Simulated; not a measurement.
# CH6N2OSSi: results and run times by method

CH6N2OSSi (SMILES NC1N[SiH](O)S1) has 12 atoms, and is taken here as neutral and with spin multiplicity 1. A run at the CCSD(T)/def2-TZVPP level (292 basis functions) finished in 6.5 s, on one NVIDIA H100 GPU and 2 threads of an AMD EPYC 7R13 (Zen 3). Every run below took under ten seconds.

Neighbour distances include: Si–S 2.12 Å, C–S 1.91 Å, Si–O 1.64 Å, Si–N 1.71 Å. Single points, run with an electronic-structure code. Hardware for each run: one NVIDIA H100 GPU and 2 threads of an AMD EPYC 7R13 (Zen 3).

| Method | Basis | Energy (hartree) | Correlation energy (hartree) | HOMO–LUMO gap (eV) | Dipole (D) | Wall time | Notes |
| --- | --- | --- | --- | --- | --- | --- | --- |
| PBE-D4 | def2-TZVPP (292 functions) | −913.77909 | – | 4.68 | 2.13 | 3.0 s | also forces |
| r²SCAN-D4 | def2-TZVPP (292 functions) | −914.18023 | – | 5.23 | 2.17 | 2.7 s | also forces |
| PBE0-D4 | def2-TZVPP (292 functions) | −913.84731 | – | 6.92 | – | 2.7 s |  |
| ωB97M-V | def2-TZVPP (292 functions) | −914.23160 | – | 10.99 | 1.98 | 6.5 s | also forces |
| ωB97X-V | def2-TZVPP (292 functions) | −914.17123 | – | 11.39 | – | 3.2 s |  |
| B2PLYP | def2-TZVPP (292 functions) | −913.93245 | – | – | – | 3.1 s | 14 frozen orbitals |
| MP2 | def2-QZVPP (548 functions) | −913.03660 | −1.20329 | – | – | 4.9 s | 14 frozen orbitals |
| CCSD(T) | def2-TZVPP (292 functions) | −913.00632 | −1.20430 | – | – | 6.5 s | 14 frozen orbitals |

No ratio to PBE-D4/def2-TZVPP is drawn for the higher levels, because of different settings or a GPU on a shared host.

The CCSD(T)/def2-TZVPP run was launched with `dft run in.yaml --threads 2 --pin off --events-out ev --progress --plain --max-ram 22528MiB --backend cuda --devices 0, --max-vram 18GiB`.

Times are wall-clock times, each measured once on a shared host, where other jobs can slow it. Other jobs may have used the GPU too. The times of the program are those of a development build of December 2026. Unless noted, its times include a search for a lower state from other starts. The results hold for the settings shown, and need not be converged.
